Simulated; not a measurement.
The cost of calculations on Si2H3O2Cl

Si2H3O2Cl (SMILES O=[Si](Cl)O[SiH3]) has 8 atoms, and is taken here as neutral and with spin multiplicity 1. A run at the r²SCAN-D4/def2-SVP level (97 basis functions) took 1.6 s, on 1 thread of an Intel Xeon 6975P-C (Granite Rapids).

Neighbour distances: Si–Cl 1.97 Å, Si–O 1.50 to 1.64 Å, Si–H 1.46 Å. Single points, run with an electronic-structure code. Each one ran with 1 thread of an Intel Xeon 6975P-C (Granite Rapids).

Method     Basis                    Energy (hartree)  HOMO–LUMO gap (eV)  Wall time  Notes
r²SCAN-D4  def2-SVP (97 functions)  −1190.95946       5.54                1.6 s      no search from other starts
HF         STO-3G (40 functions)    −1175.24137       –                   0.20 s

No ratio is drawn from the two times, since the runs differ in settings.

The r²SCAN-D4/def2-SVP run was launched with:
    dft run input.yaml --threads 1 --pin off --max-ram 2610MiB --events-out events.jsonl --progress --plain --runs-dir runs

Each time is the wall time of a single run on a shared host, where other jobs can slow it. The times of the program are those of a development build of December 2026. Unless noted, its times include a search for a lower state from other starts. The results hold for the settings shown, and need not be converged.
